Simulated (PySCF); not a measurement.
What PBE and TPSS cost for SmOCl

SmOCl has 3 atoms, and is taken here with a charge of −1 and with spin multiplicity 1. A run at the TPSS level (63 basis functions) finished in 2.9 s in PySCF, on 2 threads of an Arm Neoverse V1, building on an earlier run. Every run below took under ten seconds.

Neighbour distances: Sm–Cl 2.84 Å, Sm–O 2.01 Å. Single points with forces, run with PySCF 2.14.0. Settings: Sm lcecp-0-SVP with ECP52, O def2-SVP, Cl def2-SVP (63 functions); density fitting; 6 f electrons in the core, outside the multiplicity; started from an earlier run. Each one ran with 2 threads of an Arm Neoverse V1.

Method  Energy (hartree)  HOMO–LUMO gap (eV)  Wall time
PBE     −563.91531        0.75                2.2 s
TPSS    −564.20445        0.85                2.9 s

No cost ratio is given, because of a start from an earlier run. The highest filled level lies above zero in at least one run, where the extra charge is then held only by the finite basis.

The TPSS run was launched with:
    OMP_NUM_THREADS=2 python run.py

Each time is the wall time of a single run on a host shared with other jobs, which makes it rough. The results hold for the settings shown, and need not be converged.
